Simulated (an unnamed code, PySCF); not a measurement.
# Timings for C2H10SSi3: r²SCAN, CCSD(T) and more

C2H10SSi3 has 16 atoms, and is taken here as neutral and with spin multiplicity 1. A run at the CCSD(T)/def2-SVP level (150 basis functions) finished in 19 s in the unnamed code, on 4 threads of an Arm Neoverse V1.

Neighbour distances include: Si–S 2.16 to 2.17 Å, Si–Si 2.65 Å, Si–C 1.90 to 1.92 Å, Si–H 1.49 Å. Single points, computed with the unnamed code. Each one ran with 4 threads of an Arm Neoverse V1.

| Method | Basis | Energy (hartree) | Correlation energy (hartree) | Wall time | Notes |
| --- | --- | --- | --- | --- | --- |
| MP2 | def2-TZVPP (370 functions) | −1346.91485 | −0.89047 | 10 s | 22 frozen orbitals |
| CCSD(T) | def2-SVP (150 functions) | −1346.30363 | −0.81598 | 19 s | 22 frozen orbitals |

No ratio is drawn from the two times, since the runs differ in settings.

Another geometry was used too. Neighbour distances include: Si–S 2.15 to 2.16 Å, Si–Si 2.64 Å, Si–C 1.90 to 1.91 Å, Si–H 1.49 to 1.50 Å. NMR calculation, computed with PySCF 2.14.0 (with in-house routines). Settings: pcSseg-1 (180 functions); density fitting; mPW1PW91. Result: mean C shielding 183.0 ppm, mean H shielding 28.04 ppm, HOMO–LUMO gap 7.04 eV.

Another geometry was used too. Neighbour distances include: Si–S 2.14 to 2.16 Å, Si–Si 2.76 Å, Si–C 1.92 Å, Si–H 1.45 to 1.47 Å. Single point, computed with the unnamed code. Settings: def2-SVP (150 functions); no search from other starts. r²SCAN-D4 took 2.6 s on 4 threads of an Arm Neoverse V1. Result: energy −1348.34065 hartree.

The CCSD(T)/def2-SVP run was launched with `dft run input.yaml --threads 4 --pin off --max-ram 7830MiB --events-out events.jsonl --progress --plain --runs-dir runs`.

Each time is the wall time of a single run on a shared host, where other jobs can slow it. The times of the unnamed code are those of a development build of December 2026. Unless noted, its times include a search for a lower state from other starts. Results belong to these settings; their convergence is not shown here.
